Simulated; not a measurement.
# How long does HSE06 take for Ga16O23?

The system is a supercell of composition Ga16O23 with a charge of −1 per cell. A run at the HSE06 level (39 atoms, 1×1×1 shifted k mesh) took 2.5 min, on 8 threads of an AMD EPYC 7R43 (Zen 3), building on an earlier run.

Cell: 39 atoms, edges of 5.399, 10.798 and 10.798 Å, angles of 55.9°, 10.32 Å³ per atom. Single points with forces, run with an electronic-structure code. Settings: a 1×1×1 shifted k mesh; spin-polarised; total moment held. Hardware for each run: 8 threads of an AMD EPYC 7R43 (Zen 3).

| Method | Basis | Gap (eV) | Largest force (eV/Å) | Net moment (μB) | Wall time | Notes |
| --- | --- | --- | --- | --- | --- | --- |
| LDA | PAW (an earlier set), 420 eV | 0.06 | 0.335 | 1.00 | 8.2 s |  |
| PBE | PAW (an earlier set), 550 eV | 0.08 | 0.016 | 1.00 | 11 s |  |
| r²SCAN | PAW (an earlier set), 500 eV | 0.13 | 0.188 | 1.00 | 16 s |  |
| HSE06 | PAW (an earlier set), 420 eV | 0.54 | 0.235 | 1.00 | 2.5 min | started from an earlier run; also populations, field gradients and analysis of states |

No ratio to PBE is drawn for r²SCAN or HSE06, since the runs differ in settings. The gap is 0.48 eV wider with HSE06 than with LDA. At one k point in this cell, the results of HSE06 may be off.

The HSE06 run was launched with `dft run input.yaml --threads 8 --pin off --max-ram 18841MiB --backend cpu --events-out ev --progress --plain --runs-dir out`.

Each time is the wall time of a single run on a shared host, where other jobs can slow it. The times of the program are those of a development build of December 2026. With spin, its times can include a search for a lower state. Gaps lie between the cell's highest filled and lowest empty level on the k mesh. The 1×1×1 mesh is coarse, and a denser one would cost more. The results hold for the settings shown, and need not be converged.
